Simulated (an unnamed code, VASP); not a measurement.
# Ru6 at 2 levels of theory: results, times and hardware

The system is a slab of composition Ru6. A relaxation of the atoms at the r²SCAN level (6 atoms, 15×15×1 k mesh) finished in 2.0 min in the unnamed code, on 2 threads of an Arm Neoverse V2.

Starting cell: 6 atoms, edges of 2.721, 2.721 and 26.740 Å, angles of 90°, 90° and 120°. Relaxation of the atoms, computed with VASP 6.6.1. Settings: plane waves to 520 eV with PAW (Ru_pv); a 14×14×1 k mesh; no spin polarisation; PBE with 1 MPI rank on an AMD EPYC (Zen 5). Result: no gap.

Another structure of this composition, at the start: 6 atoms, edges of 2.702, 2.702 and 25.665 Å, angles of 90°, 90° and 120°. Relaxation of the atoms, run with the unnamed code. Settings: plane waves to 500 eV with PAW; a 15×15×1 k mesh; no spin polarisation. r²SCAN took 2.0 min on 2 threads of an Arm Neoverse V2. Result: no gap.

The r²SCAN run was launched with `dft run input.yaml --threads 2 --pin off --max-ram 5120MiB --backend cpu --events-out ev --progress --plain --runs-dir out`.

Each time is the wall time of a single run on a shared host, where other jobs can slow it. The times of the unnamed code are those of a development build of December 2026. Results belong to these settings; their convergence is not shown here.
